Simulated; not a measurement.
Timings for C3H5Se: PBE, CCSD(T) and more

C3H5Se has 9 atoms, and is taken here with a charge of +1 and with spin multiplicity 1. A run at the CCSD(T)/cc-pVDZ level (94 basis functions) needed 72 s, on 1 thread of an Arm Neoverse V2. Every run below took under five minutes.

Neighbour distances: C–Se 1.95 Å, C–C 1.33 to 1.48 Å, C–H 1.08 to 1.10 Å. Single points, run with an electronic-structure code. Settings: cc-pVDZ (94 functions). Each one ran with 1 thread of an Arm Neoverse V2.

Method   Energy (hartree)  Correlation energy (hartree)  HOMO–LUMO gap (eV)  Wall time  Notes
PBE      −2517.92507       –                             –                   17 s
SVWN5    −2513.91754       –                             –                   11 s
r²SCAN   −2518.35187       –                             –                   45 s
HF       −2515.94273       –                             6.68                8.1 s
B3LYP    −2518.48004       –                             0.75                23 s
PBE0     −2518.00901       –                             1.20                22 s
MP2      −2516.45119       −0.50847                      –                   21 s       12 frozen orbitals
CCSD(T)  −2516.52880       −0.58607                      –                   72 s       12 frozen orbitals

No ratio to PBE is drawn for the higher levels, because of different settings or searches for a lower state. MP2 gives 87 % of the correlation energy of CCSD(T).

The CCSD(T) run was launched with:
    dft run in.yaml --threads 1 --pin off --max-ram 2610MiB --events-out events.jsonl --progress --plain --runs-dir runs

Times are wall-clock times, each measured once on a shared host, where other jobs can slow it. The program was a development build of December 2026, and later builds may differ in speed. Unless noted, its times include a search for a lower state from other starts. Results belong to these settings; their convergence is not shown here.
